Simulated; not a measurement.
# The cost of calculations on NaSb2

NaSb2 has 3 atoms, and is taken here as neutral and with spin multiplicity 4, which need not be its ground state. A run at the CCSD(T)/def2-TZVPP level (132 basis functions) needed 33 s, on 4 threads of an Arm Neoverse V1, building on an earlier run. Every run below took under a minute.

Neighbour distances: Sb–Sb 2.84 Å, Na–Sb 3.06 Å. Single points, run with an electronic-structure code. Settings: unrestricted; no search from other starts. Each run used 4 threads of an Arm Neoverse V1.

| Method | Basis | Energy (hartree) | Correlation energy (hartree) | Wall time | Notes |
| --- | --- | --- | --- | --- | --- |
| LDA | def2-TZVP (132 functions) | −641.23987 | – | 1.1 s | core potential; started from an earlier run |
| PBE-D4 | def2-TZVP (132 functions) | −642.69994 | – | 2.2 s | core potential; started from an earlier run |
| r²SCAN-D4 | def2-TZVP (132 functions) | −642.98140 | – | 6.0 s | core potential; started from an earlier run |
| HF | STO-3G (63 functions) | −12662.61177 | – | 0.70 s |  |
| HSE06-D4 | def2-TZVP (132 functions) | −642.72883 | – | 3.0 s | core potential; started from an earlier run |
| LC-ωPBE | def2-TZVP (132 functions) | −642.79784 | – | 6.0 s | core potential; started from an earlier run |
| PBE0-D4 | def2-TZVP (132 functions) | −642.73631 | – | 2.9 s | core potential; started from an earlier run |
| MP2 | def2-TZVP (132 functions) | −641.23258 | −0.80224 | 2.4 s | 9 frozen orbitals; core potential; started from an earlier run |
| RPA@PBE | def2-TZVP (132 functions) | −641.51159 | −1.11375 | 4.2 s | 9 frozen orbitals; core potential; started from an earlier run |
| CCSD(T) | def2-TZVPP (132 functions) | −641.24661 | −0.81627 | 33 s | 9 frozen orbitals; core potential; started from an earlier run |

No ratio to PBE-D4/def2-TZVP is drawn for the higher levels, because of different settings or a start from an earlier run.

The CCSD(T)/def2-TZVPP run was launched with `dft run in.yaml --threads 4 --pin off --events-out ev --progress --plain --max-ram 3916MiB`.

Times are wall-clock times, each measured once on a shared host, where other jobs can slow it. The times of the program are those of a development build of December 2026. Results belong to these settings; their convergence is not shown here.
